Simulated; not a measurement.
# How long does HSE06 take for Cd36S36F?

The system is a supercell of composition Cd36S36F. A run at the HSE06 level (73 atoms, 1×1×1 shifted k mesh) took 75 s, on one NVIDIA H100 GPU and 4 threads of an AMD EPYC 7R13 (Zen 3). Every run below took under five minutes.

Cell: 73 atoms, edges of 12.492, 12.492 and 13.535 Å, angles of 90°, 90° and 120°, 25.06 Å³ per atom. Single points with forces, computed with an electronic-structure code. Settings: a 1×1×1 shifted k mesh; spin-polarised; total moment held. Hardware for each run: one NVIDIA H100 GPU and 4 threads of an AMD EPYC 7R13 (Zen 3).

| Method | Basis | Gap (eV) | Largest force (eV/Å) | Net moment (μB) | Wall time |
| --- | --- | --- | --- | --- | --- |
| r²SCAN | PAW (an earlier set), 500 eV | 0.36 | 0.165 | 1.00 | 6.4 s |
| HSE06 | PAW (an earlier set), 420 eV | 0.82 | 0.477 | 1.00 | 75 s |

No ratio is drawn from the two times, since the runs differ in settings. At one k point in this cell, the results of HSE06 may be off.

Times are wall-clock times, each measured once on a host shared with other jobs, which makes it rough. Other jobs may have used the GPU too. The times of the program are those of a development build of December 2026. With spin, its times can include a search for a lower state. Gaps lie between the cell's highest filled and lowest empty level on the k mesh. Results belong to these settings; their convergence is not shown here.
